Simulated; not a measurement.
# The cost of calculations on TeSe2

TeSe2 has 3 atoms, and is taken here with a charge of +1 and with spin multiplicity 2. A run at the PBE0-D4/def2-TZVP level (146 basis functions) needed 6.0 s, on 4 threads of an Arm Neoverse V1, building on an earlier run.

Neighbour distances: Te–Se 2.56 Å, Se–Se 2.39 Å. Single points, computed with an electronic-structure code. Settings: def2-TZVP (146 functions); unrestricted; no search from other starts; core potential; started from an earlier run. Hardware for each run: 4 threads of an Arm Neoverse V1.

| Method | Energy (hartree) | Wall time |
| --- | --- | --- |
| PBE-D4 | −5070.16396 | 3.7 s |
| r²SCAN-D4 | −5070.95326 | 6.0 s |
| PBE0-D4 | −5070.31706 | 6.0 s |

No ratio to PBE-D4 is drawn for r²SCAN-D4 or PBE0-D4, because of a start from an earlier run.

The PBE0-D4 run was launched with `dft run in.yaml --threads 4 --pin off --events-out ev --progress --plain --max-ram 3916MiB`.

Each time is the wall time of a single run on a shared host, where other jobs can slow it. The times of the program are those of a development build of December 2026. The results hold for the settings shown, and need not be converged.
